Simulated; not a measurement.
# Ta35WN60: results and run times by method

The system is a supercell of composition Ta35WN60 with a charge of −1 per cell. A run at the HSE06 level (96 atoms, 1×1×1 k mesh) finished in 2.6 min, on 8 threads of an Intel Xeon Platinum 8488C (Sapphire Rapids), building on an earlier run. Every run below took under five minutes.

Cell: 96 atoms, edges of 11.632, 10.924 and 10.235 Å, angles of 90°, 90° and 110.8°, 12.67 Å³ per atom. Single points with forces, computed with an electronic-structure code. Settings: no spin polarisation. Each one ran with 8 threads of an Intel Xeon Platinum 8488C (Sapphire Rapids).

| Method | Basis | k mesh | Gap (eV) | Largest force (eV/Å) | Wall time | Notes |
| --- | --- | --- | --- | --- | --- | --- |
| PBEsol | PAW (an earlier set), 420 eV | 2×2×2 shifted | 0.12 | 0.509 | 64 s | started from an earlier run; also populations and analysis of states |
| r²SCAN | PAW (an earlier set), 500 eV | 1×1×1 | 0.32 | 0.322 | 15 s |  |
| HSE06 | PAW (an earlier set), 420 eV | 1×1×1 | 0.50 | 0.384 | 2.6 min | started from an earlier run; also populations and analysis of states |

No ratio to PBEsol is drawn for r²SCAN or HSE06, since the runs differ in settings. At one k point in this cell, the results of HSE06 may be off.

The HSE06 run was launched with `dft run input.yaml --threads 8 --pin off --max-ram 19783MiB --backend cpu --events-out ev --progress --plain --runs-dir out`.

Times are wall-clock times, each measured once on a shared host, where other jobs can slow it. The times of the program are those of a development build of December 2026. Gaps lie between the cell's highest filled and lowest empty level on the k mesh. The results hold for the settings shown, and need not be converged.
